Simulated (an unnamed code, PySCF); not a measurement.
Timings for C6H7NS: r²SCAN and more

C6H7NS (SMILES c1csc(C2CC2)n1) has 15 atoms, and is taken here as neutral and with spin multiplicity 1. An NMR calculation at the PBE0/pcSseg-1 level (178 basis functions) finished in PySCF.

Neighbour distances: C–S 1.72 to 1.76 Å, C–N 1.29 to 1.35 Å, C–C 1.36 to 1.51 Å, C–H 1.07 to 1.08 Å. Single points, computed with the unnamed code. Each run used 4 threads of an Arm Neoverse V1.

Method     Basis                     Energy (hartree)  Wall time  Notes
r²SCAN-D4  def2-SVP (151 functions)  −685.23612        2.6 s      no search from other starts
HF         STO-3G (51 functions)     −675.37472        0.24 s

No ratio is drawn from the two times, since the runs differ in settings.

Neighbour distances: C–S 1.72 to 1.76 Å, C–N 1.29 to 1.35 Å, C–C 1.36 to 1.51 Å, C–H 1.07 to 1.08 Å. NMR calculation, run with PySCF 2.14.0 (with in-house routines). Settings: pcSseg-1 (178 functions); density fitting; PBE0. Result: mean C shielding 103.8 ppm, mean H shielding 28.66 ppm, HOMO–LUMO gap 6.10 eV.

The r²SCAN-D4/def2-SVP run was launched with:
    dft run input.yaml --threads 4 --pin off --max-ram 7830MiB --events-out events.jsonl --progress --plain --runs-dir runs

Each time is the wall time of a single run on a shared host, where other jobs can slow it. The unnamed code was a development build of December 2026, and later builds may differ in speed. Unless noted, its times include a search for a lower state from other starts. The results hold for the settings shown, and need not be converged.
